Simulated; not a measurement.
How long does r²SCAN take for C4H4F4O?

C4H4F4O (SMILES OCC(F)=CC(F)(F)F) has 13 atoms, and is taken here as neutral and with spin multiplicity 1. A run at the r²SCAN-D4/def2-SVP level (146 basis functions) took 2.0 s, on 4 threads of an Arm Neoverse V1. Every run below took under ten seconds.

Neighbour distances include: C–F 1.33 to 1.35 Å, C–O 1.40 Å, C–C 1.33 to 1.51 Å, O–H 0.97 Å. Single points, run with an electronic-structure code. Hardware for each run: 4 threads of an Arm Neoverse V1.

Method     Basis                     Energy (hartree)  Wall time  Notes
r²SCAN-D4  def2-SVP (146 functions)  −628.63143        2.0 s      no search from other starts
HF         STO-3G (49 functions)     −617.89974        0.20 s

No ratio is drawn from the two times, since the runs differ in settings.

The r²SCAN-D4/def2-SVP run was launched with:
    dft run input.yaml --threads 4 --pin off --max-ram 7830MiB --events-out events.jsonl --progress --plain --runs-dir runs

Each time is the wall time of a single run on a host shared with other jobs, which makes it rough. The program was a development build of December 2026, and later builds may differ in speed. Unless noted, its times include a search for a lower state from other starts. The results hold for the settings shown, and need not be converged.
